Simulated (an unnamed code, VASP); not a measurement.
# MgLa: results and run times by method

The system is a crystal of composition MgLa. A run at the r²SCAN level (4 atoms, 12×12×7 k mesh) took 19 min in VASP, with 1 MPI rank on an AMD EPYC (Zen 5).

Starting cell: 8 atoms, space group P6_3/mmc, edges of 4.020, 4.020 and 13.546 Å, angles of 90°, 90° and 60°, 23.69 Å³ per atom. Relaxation of cell and atoms, run with the unnamed code. Settings: plane waves to 420 eV with PAW; a 5×5×2 k mesh; no spin polarisation; PBE. Result: relaxed volume 32.51 Å³/atom, no gap.

Another cell: 4 atoms, space group P6_3/mmc, edges of 3.415, 3.415 and 12.026 Å, angles of 90°, 90° and 120°, 30.36 Å³ per atom. Single point with forces and stress, computed with VASP 6.6.1. Settings: plane waves to 660 eV with PAW (La, Mg); a 12×12×7 k mesh; no spin polarisation. r²SCAN took 19 min with 1 MPI rank on an AMD EPYC (Zen 5). Result: no gap, pressure 0.0 GPa.

The time of r²SCAN includes a first step with PBE, which took 4.2 min.

Each step of the r²SCAN run was launched with `mpirun -np 1 vasp_std > vasp.out`.

Each time is the wall time of a single run on a host shared with other jobs, which makes it rough. The results hold for the settings shown, and need not be converged.
